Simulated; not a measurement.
# The cost of calculations on AlB2H5O

AlB2H5O (SMILES BO[BH][AlH2]) has 9 atoms, and is taken here as neutral and with spin multiplicity 1. A run at the CCSD(T)/def2-TZVPP level (205 basis functions) took 43 s, on 2 threads of an Intel Xeon Platinum 8259CL (Cascade Lake). Every run below took under a minute.

Neighbour distances: Al–B 2.15 Å, B–O 1.33 to 1.34 Å, Al–H 1.59 Å, B–H 1.20 to 1.21 Å. Single points, run with an electronic-structure code. Settings: def2-TZVPP (205 functions). Each run used 2 threads of an Intel Xeon Platinum 8259CL (Cascade Lake).

| Method | Energy (hartree) | Correlation energy (hartree) | HOMO–LUMO gap (eV) | Wall time | Notes |
| --- | --- | --- | --- | --- | --- |
| PBE-D4 | −370.11931 | – | – | 2.6 s |  |
| r²SCAN-D4 | −370.32504 | – | – | 3.7 s |  |
| B3LYP-D4 | −370.48227 | – | – | 3.0 s |  |
| PBE0-D4 | −370.15810 | – | 5.35 | 3.3 s |  |
| ωB97M-V | −370.35261 | – | – | 8.5 s |  |
| CCSD(T) | −369.71960 | −0.57214 | – | 43 s | 8 frozen orbitals |

At the same numerical settings on the same kind of machine, r²SCAN-D4 took about 1.4 times as long as PBE-D4, ωB97M-V about 3.3 times and CCSD(T) about 16 times.

The CCSD(T) run was launched with `dft run in.yaml --threads 2 --pin off --events-out ev --progress --plain --max-ram 4352MiB`.

Each time is the wall time of a single run on a host shared with other jobs, which makes it rough. The program was a development build of December 2026, and later builds may differ in speed. Unless noted, its times include a search for a lower state from other starts. The results hold for the settings shown, and need not be converged.
